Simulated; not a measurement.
What BLYP and CCSD(T) cost for C2H2F2Si

C2H2F2Si (SMILES F[Si]1(F)C=C1) has 7 atoms, and is taken here as neutral and with spin multiplicity 1. A run at the CCSD(T)/def2-TZVPP level (194 basis functions) needed 3.7 min, on 2 threads of an AMD EPYC. Every run below took under five minutes.

Neighbour distances: Si–F 1.58 Å, Si–C 1.76 Å, C–C 1.36 Å, C–H 1.08 Å. Single points, computed with an electronic-structure code. Each run used 2 threads of an AMD EPYC.

Method     Basis                       Energy (hartree)  Correlation energy (hartree)  HOMO–LUMO gap (eV)  Dipole (D)  Wall time  Notes
BLYP-D4    def2-TZVPP (194 functions)  −566.75131        –                             4.92                –           8.0 s
revPBE-D4  def2-TZVPP (194 functions)  −566.64662        –                             4.91                –           7.6 s
B97M-V     def2-TZVPP (194 functions)  −566.64928        –                             5.56                –           24 s
r²SCAN-D4  def2-TZVPP (194 functions)  −566.63677        –                             5.38                1.98        17 s       also forces
HSE06-D4   def2-TZVPP (194 functions)  −566.36486        –                             6.48                –           14 s
PBE0-D4    def2-TZVPP (194 functions)  −566.38393        –                             7.28                –           12 s
ωB97X-V    def2-TZVPP (194 functions)  −566.64993        –                             11.98               –           25 s
PBE-QIDH   def2-TZVPP (194 functions)  −566.26118        –                             –                   –           21 s       9 frozen orbitals
MP2        def2-QZVPP (358 functions)  −565.92384        −0.98975                      –                   –           59 s       9 frozen orbitals
RPA@PBE    def2-TZVPP (194 functions)  −566.26333        −1.40994                      –                   –           16 s       9 frozen orbitals
CCSD(T)    def2-TZVPP (194 functions)  −565.87494        −0.96299                      –                   –           3.7 min    9 frozen orbitals

With matching settings and hardware, PBE-QIDH/def2-TZVPP took about 2.6 times as long as BLYP-D4/def2-TZVPP, RPA@PBE/def2-TZVPP about 2.0 times and CCSD(T)/def2-TZVPP about 28 times. No ratio to BLYP-D4/def2-TZVPP is drawn for r²SCAN-D4/def2-TZVPP or MP2/def2-QZVPP, since the runs differ in settings.

The CCSD(T)/def2-TZVPP run was launched with:
    dft run in.yaml --threads 2 --pin off --events-out ev --progress --plain --max-ram 4352MiB

Times are wall-clock times, each measured once on a host shared with other jobs, which makes it rough. The program was a development build of December 2026, and later builds may differ in speed. Unless noted, its times include a search for a lower state from other starts. Results belong to these settings; their convergence is not shown here.
